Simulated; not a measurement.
What BLYP and CCSD(T) cost for C8H8FeO5

C8H8FeO5 (SMILES [O+]#[C][Fe-5]([C]#[O+])([C]#[O+])([C]#[O+])[O+]1CCCC1) has 22 atoms, and is taken here as neutral and with spin multiplicity 1. A run at the CCSD(T)/def2-TZVPP level (579 basis functions) finished in 2.4 min, on one NVIDIA H100 GPU and 11 threads of an AMD EPYC 7R13 (Zen 3). Every run below took under five minutes.

Neighbour distances include: Fe–O 2.14 Å, Fe–C 1.76 to 1.81 Å, C–O 1.14 to 1.43 Å, C–C 1.52 to 1.54 Å. Single points, run with an electronic-structure code. Hardware for each run: one NVIDIA H100 GPU and 11 threads of an AMD EPYC 7R13 (Zen 3).

Method     Basis                        Energy (hartree)  Correlation energy (hartree)  HOMO–LUMO gap (eV)  Dipole (D)  Wall time  Notes
BLYP-D4    def2-TZVPP (579 functions)   −1949.85185       –                             2.12                –           2.6 s
revPBE-D4  def2-TZVPP (579 functions)   −1949.67103       –                             2.13                –           2.5 s
B97M-V     def2-TZVPP (579 functions)   −1949.47159       –                             2.41                –           3.4 s
r²SCAN-D4  def2-TZVPP (579 functions)   −1949.51229       –                             2.38                5.79        3.3 s      also forces
HSE06-D4   def2-TZVPP (579 functions)   −1948.80584       –                             3.64                –           3.1 s
PBE0-D4    def2-TZVPP (579 functions)   −1948.84687       –                             4.42                –           2.5 s
ωB97X-V    def2-TZVPP (579 functions)   −1949.46652       –                             8.95                –           4.0 s
PBE-QIDH   def2-TZVPP (579 functions)   −1948.66145       –                             –                   –           6.5 s      18 frozen orbitals
MP2        def2-QZVPP (1081 functions)  −1948.05717       −3.59279                      –                   –           23 s       18 frozen orbitals
RPA@PBE    def2-TZVPP (579 functions)   −1949.07732       −4.93090                      –                   –           4.9 s      18 frozen orbitals
CCSD(T)    def2-TZVPP (579 functions)   −1947.83472       −3.42369                      –                   –           2.4 min    18 frozen orbitals

No ratio to BLYP-D4/def2-TZVPP is drawn for the higher levels, because of different settings or a GPU on a shared host. The T1 diagnostic reaches 0.047, so coupled cluster is less dependable here than usual.

The CCSD(T)/def2-TZVPP run was launched with:
    dft run in.yaml --threads 11 --pin off --events-out ev --progress --plain --max-ram 110592MiB --backend cuda --devices 0, --max-vram 75GiB

Each time is the wall time of a single run on a shared host, where other jobs can slow it. The program was a development build of December 2026, and later builds may differ in speed. Unless noted, its times include a search for a lower state from other starts. The results hold for the settings shown, and need not be converged.
